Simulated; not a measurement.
# Timings for AlGeSiH6: HF and r²SCAN

AlGeSiH6 has 9 atoms, and is taken here with a charge of +1 and with spin multiplicity 1. A run at the r²SCAN-D4/def2-SVP level (98 basis functions) needed 0.90 s, on 2 threads of an Intel Xeon 6975P-C (Granite Rapids).

Neighbour distances include: Ge–Si 2.54 Å, Al–Ge 2.92 Å, Al–Si 2.57 Å, Ge–H 1.55 Å. Single points, computed with an electronic-structure code. Each run used 2 threads of an Intel Xeon 6975P-C (Granite Rapids).

| Method | Basis | Energy (hartree) | HOMO–LUMO gap (eV) | Wall time | Notes |
| --- | --- | --- | --- | --- | --- |
| r²SCAN-D4 | def2-SVP (98 functions) | −2611.66707 | 2.99 | 0.90 s | no search from other starts |
| HF | STO-3G (42 functions) | −2579.58213 | – | 0.14 s |  |

No ratio is drawn from the two times, since the runs differ in settings.

The r²SCAN-D4/def2-SVP run was launched with `dft run input.yaml --threads 2 --pin off --max-ram 4350MiB --events-out events.jsonl --progress --plain --runs-dir runs`.

Times are wall-clock times, each measured once on a shared host, where other jobs can slow it. The program was a development build of December 2026, and later builds may differ in speed. Unless noted, its times include a search for a lower state from other starts. The results hold for the settings shown, and need not be converged.
